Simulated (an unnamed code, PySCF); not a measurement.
# C3H8BOP: results and run times by method

C3H8BOP (SMILES OB(P)C1CC1) has 14 atoms, and is taken here as neutral and with spin multiplicity 1. A run at the CCSD(T)/def2-SVP level (128 basis functions) needed 31 s in the unnamed code, on 2 threads of an Intel Xeon at 2.7 GHz.

Neighbour distances include: B–P 1.96 Å, B–O 1.37 Å, C–C 1.49 to 1.53 Å, B–C 1.56 Å. Single points, computed with the unnamed code. Each run used 2 threads of an Intel Xeon at 2.7 GHz.

| Method | Basis | Energy (hartree) | Correlation energy (hartree) | HOMO–LUMO gap (eV) | Dipole (D) | Wall time | Notes |
| --- | --- | --- | --- | --- | --- | --- | --- |
| PBE0 | def2-SVPD (191 functions) | −559.95297 | – | 6.96 | 0.65 | 11 s | also forces |
| MP2 | def2-TZVPP (309 functions) | −559.66739 | −1.00171 | – | – | 19 s | 10 frozen orbitals |
| CCSD(T) | def2-SVP (128 functions) | −559.20337 | −0.89954 | – | – | 31 s | 10 frozen orbitals |

No ratio to PBE0/def2-SVPD is drawn for MP2/def2-TZVPP or CCSD(T)/def2-SVP, since the runs differ in settings.

Another geometry was used too. Neighbour distances include: B–P 1.95 Å, B–O 1.36 Å, C–C 1.48 to 1.52 Å, B–C 1.55 Å. NMR calculations, computed with PySCF 2.14.0 (with in-house routines). Settings: pcSseg-1 (149 functions); density fitting. Each run used 1 thread of an Arm Neoverse V1.

| Method | Mean C shielding (ppm) | Mean H shielding (ppm) | HOMO–LUMO gap (eV) |
| --- | --- | --- | --- |
| PBE | 169.4 | 29.76 | 5.00 |
| PBE0 | 175.9 | 29.89 | 7.10 |

Another geometry was used too. Neighbour distances include: B–P 1.94 Å, B–O 1.34 Å, C–C 1.48 to 1.51 Å, B–C 1.56 Å. Single point, computed with the unnamed code. Settings: def2-SVP (128 functions); no search from other starts. r²SCAN-D4 took 3.3 s on 2 threads of an Intel Xeon at 2.7 GHz. Result: energy −560.16518 hartree.

The CCSD(T)/def2-SVP run was launched with `dft run input.yaml --threads 2 --pin off --max-ram 4350MiB --events-out events.jsonl --progress --plain --runs-dir runs`.

Times are wall-clock times, each measured once on a host shared with other jobs, which makes it rough. The times of the unnamed code are those of a development build of December 2026. Unless noted, its times include a search for a lower state from other starts. Results belong to these settings; their convergence is not shown here.
